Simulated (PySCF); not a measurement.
# Timings for C2H9B2NS: KT3 and PBE0

C2H9B2NS (SMILES BCB(N)SC) has 15 atoms, and is taken here as neutral and with spin multiplicity 1. An NMR calculation at the PBE0/pcSseg-1 level (154 basis functions) finished in 23 s in PySCF, on 1 thread of an Arm Neoverse V1. Every run below took under a minute.

Neighbour distances include: C–S 1.82 Å, B–S 1.81 Å, B–N 1.39 Å, B–C 1.56 to 1.60 Å. NMR calculations, computed with PySCF 2.14.0 (with in-house routines). Settings: density fitting. Each one ran with 1 thread of an Arm Neoverse V1.

| Method | Basis | Mean C shielding (ppm) | Mean H shielding (ppm) | HOMO–LUMO gap (eV) | Wall time | Notes |
| --- | --- | --- | --- | --- | --- | --- |
| KT3 | def2-SVPD (199 functions) | 167.3 | 27.90 | 3.52 | 18 s | continuum solvent, methanol |
| PBE0 | pcSseg-1 (154 functions) | 160.1 | 27.88 | 5.40 | 23 s | also field gradients and fields on a grid |

No cost ratio is given, since the runs differ in settings.

Each time is the wall time of a single run on a shared host, where other jobs can slow it. Results belong to these settings; their convergence is not shown here.
